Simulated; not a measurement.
GeSiF at 12 levels of theory: results, times and hardware

GeSiF has 3 atoms, and is taken here with a charge of +1 and with spin multiplicity 5, which need not be its ground state. A run at the CCSDT(Q)/cc-pVDZ level (59 basis functions) took 89 s, on 1 thread of an Arm Neoverse V2. Every run below took under five minutes.

Neighbour distances: Ge–Si 2.42 Å, Ge–F 1.76 Å. Single points, run with an electronic-structure code. Each run used 1 thread of an Arm Neoverse V2.

Method    Basis                   Energy (hartree)  Correlation energy (hartree)  Wall time  Notes
PBE       cc-pVDZ (59 functions)  −2465.30076       –                             9.0 s      unrestricted
r²SCAN    cc-pVDZ (59 functions)  −2465.77505       –                             14 s       unrestricted
HF        cc-pVDZ (59 functions)  −2463.31706       –                             4.2 s      unrestricted
B3LYP     cc-pVDZ (59 functions)  −2465.90078       –                             3.7 s      unrestricted
PBE0      cc-pVDZ (59 functions)  −2465.36967       –                             3.8 s      unrestricted
ωB97M-V   cc-pVDZ (59 functions)  −2465.68187       –                             20 s       unrestricted
PBE-QIDH  cc-pVDZ (59 functions)  −2464.85268       –                             8.0 s      20 frozen orbitals; unrestricted
MP2       cc-pVDZ (59 functions)  −2463.59964       −0.28625                      11 s       20 frozen orbitals; restricted open-shell
RPA@PBE   cc-pVDZ (59 functions)  −2463.75896       −0.50000                      12 s       20 frozen orbitals; unrestricted
CCSD(T)   cc-pVDZ (59 functions)  −2463.63239       −0.31533                      30 s       20 frozen orbitals; unrestricted
CCSDT     STO-3G (32 functions)   −2435.15027       −0.09610                      10 s       20 frozen orbitals; restricted open-shell
CCSDT(Q)  cc-pVDZ (59 functions)  −2463.63615       −0.31908                      89 s       20 frozen orbitals; unrestricted

No ratio to PBE/cc-pVDZ is drawn for the higher levels, because of different settings or searches for a lower state. CCSDT(Q)/cc-pVDZ lies 3.76 millihartree below CCSD(T)/cc-pVDZ. The T1 diagnostic reaches 0.076, so coupled cluster is less dependable here than usual.

The CCSDT(Q)/cc-pVDZ run was launched with:
    dft run in.yaml --threads 1 --pin off --events-out ev --progress --plain --max-ram 2393MiB

Times are wall-clock times, each measured once on a shared host, where other jobs can slow it. The times of the program are those of a development build of December 2026. Unless noted, its times include a search for a lower state from other starts. Results belong to these settings; their convergence is not shown here.
